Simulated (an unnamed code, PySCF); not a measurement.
# C3H8GeS at 8 levels of theory: results, times and hardware

C3H8GeS (SMILES C=[CH][GeH2][S]C) has 13 atoms, and is taken here as neutral and with spin multiplicity 1. A run at the CCSD(T)/def2-SVP level (132 basis functions) finished in the unnamed code, on 4 threads of an Intel Xeon Platinum 8375C (Ice Lake).

Neighbour distances include: Ge–S 2.22 Å, Ge–C 1.94 Å, C–S 1.82 Å, C–C 1.34 Å. NMR calculations, run with PySCF 2.14.0 (with in-house routines). Settings: pcSseg-1 (156 functions); density fitting. Each run used 1 thread of an Arm Neoverse V1.

| Method | Mean C shielding (ppm) | Mean H shielding (ppm) | HOMO–LUMO gap (eV) | Wall time |
| --- | --- | --- | --- | --- |
| BLYP | 75.5 | 27.12 | 3.85 | 23 s |
| PBE | 80.5 | 26.90 | 3.85 | 24 s |
| B3LYP | 78.6 | 27.17 | 5.60 | 18 s |
| BHandHLYP | 83.2 | 27.28 | 8.22 | 14 s |
| PBE0 | 84.2 | 27.00 | 6.04 | 14 s |

With matching settings and hardware, B3LYP took about 0.78 times as long as PBE. A ratio under one can come from fewer iterations or a quieter host. No ratio to PBE is drawn for BHandHLYP or PBE0, because of possibly different loads on the hosts.

Another geometry was used too. Neighbour distances include: Ge–S 2.24 Å, Ge–C 1.95 Å, C–S 1.84 Å, C–C 1.35 Å. Single points, run with the unnamed code. Each one ran with 4 threads of an Intel Xeon Platinum 8375C (Ice Lake).

| Method | Basis | Energy (hartree) | Correlation energy (hartree) | Notes |
| --- | --- | --- | --- | --- |
| MP2 | def2-TZVPP (295 functions) | −2592.14845 | −0.93974 | 17 frozen orbitals |
| CCSD(T) | def2-SVP (132 functions) | −2591.53439 | −0.86010 | 17 frozen orbitals |

Another geometry was used too. Neighbour distances include: Ge–S 2.21 Å, Ge–C 1.96 Å, C–S 1.83 Å, C–C 1.32 Å. Single point, computed with the unnamed code. Settings: def2-SVP (132 functions); no search from other starts. r²SCAN-D4 result: energy −2593.73502 hartree.

The CCSD(T)/def2-SVP run was launched with `dft run input.yaml --threads 4 --pin off --max-ram 7830MiB --events-out events.jsonl --progress --plain --runs-dir runs`.

Times are wall-clock times, each measured once on a host shared with other jobs, which makes it rough. The unnamed code was a development build of December 2026. Results belong to these settings; their convergence is not shown here.
